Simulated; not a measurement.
# What HF and r²SCAN cost for CH2In2O

CH2In2O has 6 atoms, and is taken here as neutral and with spin multiplicity 1. A run at the r²SCAN-D4/def2-SVP level (90 basis functions) finished in 1.5 s, on 1 thread of an Intel Xeon 6975P-C (Granite Rapids). Every run below took under ten seconds.

Neighbour distances: C–O 1.12 Å. No bond of normal length joins its 5 pieces, which come within 2.47 Å. Single points, computed with an electronic-structure code. Each one ran with 1 thread of an Intel Xeon 6975P-C (Granite Rapids).
- r²SCAN-D4 (def2-SVP, 90 functions; no search from other starts; core potential): 1.5 s; energy −494.72855 hartree, HOMO–LUMO gap 3.01 eV
- HF (STO-3G, 66 functions): 1.2 s; energy −11477.89346 hartree

No cost ratio is given, since the runs differ in settings.

The r²SCAN-D4/def2-SVP run was launched with `dft run input.yaml --threads 1 --pin off --max-ram 2610MiB --events-out events.jsonl --progress --plain --runs-dir runs`.

Each time is the wall time of a single run on a shared host, where other jobs can slow it. The program was a development build of December 2026, and later builds may differ in speed. Unless noted, its times include a search for a lower state from other starts. Results belong to these settings; their convergence is not shown here.
